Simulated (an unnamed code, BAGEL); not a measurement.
What HF and BHLYP cost for C2H7BO

C2H7BO (SMILES BCCO) has 11 atoms, and is taken here as neutral and with spin multiplicity 3, which need not be its ground state. A run at the BHLYP-D3(BJ)/aug-cc-pVTZ level (345 basis functions) took 26 s in the unnamed code, on 2 threads of an Intel Xeon 6975P-C (Granite Rapids). Every run below took under a minute.

Neighbour distances include: C–O 1.41 Å, C–C 1.52 Å, B–C 1.55 Å, O–H 0.96 Å. Single point with forces, run with the unnamed code. Settings: aug-cc-pVTZ (345 functions); unrestricted. BHLYP-D3(BJ) took 26 s on 2 threads of an Intel Xeon 6975P-C (Granite Rapids). Result: energy −180.23525 hartree, dipole 1.36 D.

Neighbour distances include: C–O 1.41 Å, C–C 1.52 Å, B–C 1.55 Å, O–H 0.96 Å. Single point, run with BAGEL 1.2.2. Settings: 6-31G* (70 functions); restricted open-shell; density fitting with qzvpp-jkfit. HF took 3.0 s on 1 thread of an Intel Xeon 6975P-C (Granite Rapids). Result: energy −179.09733 hartree, dipole 2.38 D.

The BHLYP-D3(BJ)/aug-cc-pVTZ run was launched with:
    dft run in.yaml --threads 2 --pin off --events-out ev --progress --plain --max-ram 4352MiB

Times are wall-clock times, each measured once on a host shared with other jobs, which makes it rough. The times of the unnamed code are those of a development build of December 2026. Unless noted, its times include a search for a lower state from other starts. The results hold for the settings shown, and need not be converged.
